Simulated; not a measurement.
# What PBE and CCSD(T) cost for SiNH5OCl2

SiNH5OCl2 has 10 atoms, and is taken here as neutral and with spin multiplicity 1. A run at the CCSD(T)/def2-TZVPP level (258 basis functions) finished in 69 s, on 8 threads of a virtual AMD Turin. Every run below took under five minutes.

Neighbour distances include: Si–Cl 2.05 to 2.14 Å, Si–O 1.95 Å, Si–N 1.84 Å, Si–H 1.47 Å. The geometry comes from a search for a transition state. Single points, computed with an electronic-structure code. Each one ran with 8 threads of a virtual AMD Turin.

| Method | Basis | Energy (hartree) | Correlation energy (hartree) | HOMO–LUMO gap (eV) | Wall time | Notes |
| --- | --- | --- | --- | --- | --- | --- |
| LDA | def2-TZVPP (258 functions) | −1337.96207 | – | – | 1.6 s |  |
| PBE-D4 | def2-TZVPP (258 functions) | −1342.42688 | – | – | 1.9 s |  |
| B97M-V | def2-TZVPP (258 functions) | −1342.74156 | – | – | 4.4 s |  |
| r²SCAN-D4 | def2-TZVPP (258 functions) | −1342.94210 | – | – | 3.0 s |  |
| HF | STO-3G (42 functions) | −1325.31540 | – | – | 0.30 s |  |
| B3LYP-D4 | def2-TZVPP (258 functions) | −1343.15420 | – | – | 2.8 s |  |
| PBE0-D4 | def2-TZVPP (258 functions) | −1342.53036 | – | 8.35 | 2.8 s |  |
| ωB97M-V | def2-TZVPP (258 functions) | −1342.97757 | – | – | 6.5 s |  |
| PBE-QIDH | def2-TZVPP (258 functions) | −1342.25759 | – | – | 4.1 s | 17 frozen orbitals |
| MP2 | def2-QZVPP (474 functions) | −1341.47392 | −1.08871 | – | 12 s | 17 frozen orbitals |
| RPA@PBE | def2-TZVPP (258 functions) | −1341.88441 | −1.60490 | – | 4.5 s | 17 frozen orbitals |
| CCSD(T) | def2-TZVPP (258 functions) | −1341.43350 | −1.08897 | – | 69 s | 17 frozen orbitals |

With matching settings and hardware, PBE-QIDH/def2-TZVPP took about 2.2 times as long as PBE-D4/def2-TZVPP, RPA@PBE/def2-TZVPP about 2.4 times and CCSD(T)/def2-TZVPP about 37 times. No ratio to PBE-D4/def2-TZVPP is drawn for MP2/def2-QZVPP, since the runs differ in settings.

The CCSD(T)/def2-TZVPP run was launched with `dft run in.yaml --threads 8 --pin off --events-out ev --progress --plain --max-ram 19148MiB`.

Each time is the wall time of a single run on a host shared with other jobs, which makes it rough. The times of the program are those of a development build of December 2026. Unless noted, its times include a search for a lower state from other starts. Results belong to these settings; their convergence is not shown here.
